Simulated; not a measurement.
# Mg7Te at 2 levels of theory: results, times and hardware

The system is a crystal of composition Mg7Te. A run at the r²SCAN level (8 atoms, 6×6×6 k mesh) needed 9.3 s, on 1 thread of an Intel Xeon 6975P-C (Granite Rapids). Every run below took under ten seconds.

Cell: 8 atoms, space group Fm-3m, edges of 6.437 Å, angles of 60°, 23.58 Å³ per atom. Single points with forces and stress, computed with an electronic-structure code. Settings: no spin polarisation. Each one ran with 1 thread of an Intel Xeon 6975P-C (Granite Rapids).
- PBE (plane waves to 420 eV with PAW; 4×4×4 mesh): 2.5 s; no gap, pressure 0.1 GPa
- r²SCAN (plane waves to 500 eV with PAW; 6×6×6 mesh): 9.3 s; no gap, pressure −0.7 GPa

No cost ratio is given, since the runs differ in settings.

The r²SCAN run was launched with `dft run input.yaml --threads 1 --pin off --max-ram 2560MiB --backend cpu --events-out ev --progress --plain --runs-dir out`.

Each time is the wall time of a single run on a shared host, where other jobs can slow it. The program was a development build of December 2026, and later builds may differ in speed. The results hold for the settings shown, and need not be converged.
